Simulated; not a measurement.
# What r²SCAN and PBE0 cost for C2H5BSi

C2H5BSi (SMILES BC=[Si]=C) has 9 atoms, and is taken here as neutral and with spin multiplicity 1. A geometry optimisation at the PBE0-D4/def2-TZVP level (160 basis functions) finished in 1.7 min, on 2 threads of an Arm Neoverse V2. Every run below took under five minutes.

Neighbour distances at the start: Si–C 1.76 to 1.78 Å, B–C 1.50 Å, C–H 1.08 to 1.09 Å, B–H 1.18 Å. Geometry optimisations, run with an electronic-structure code.

| Method | Basis | Energy (hartree) | Dipole (D) | Wall time | Hardware |
| --- | --- | --- | --- | --- | --- |
| r²SCAN | STO-3G (29 functions) | −388.70848 | 3.20 | 42 s | 1 thread, Arm Neoverse V2 |
| B3LYP-D4 | def2-SVP (85 functions) | −393.30809 | 2.04 | 34 s | 1 thread, AMD EPYC 7R13 (Zen 3) |
| PBE0-D4 | def2-TZVP (160 functions) | −393.24701 | 0.69 | 1.7 min | 2 threads, Arm Neoverse V2 |

No ratio to r²SCAN/STO-3G is drawn for B3LYP-D4/def2-SVP or PBE0-D4/def2-TZVP, since the runs differ in hardware and settings.

The PBE0-D4/def2-TZVP run was launched with `dft run in.yaml --threads 2 --pin off --events-out ev --progress --plain --max-ram 4352MiB`.

Times are wall-clock times, each measured once on a host shared with other jobs, which makes it rough. The times of the program are those of a development build of December 2026. Unless noted, its times include a search for a lower state from other starts. The results hold for the settings shown, and need not be converged.
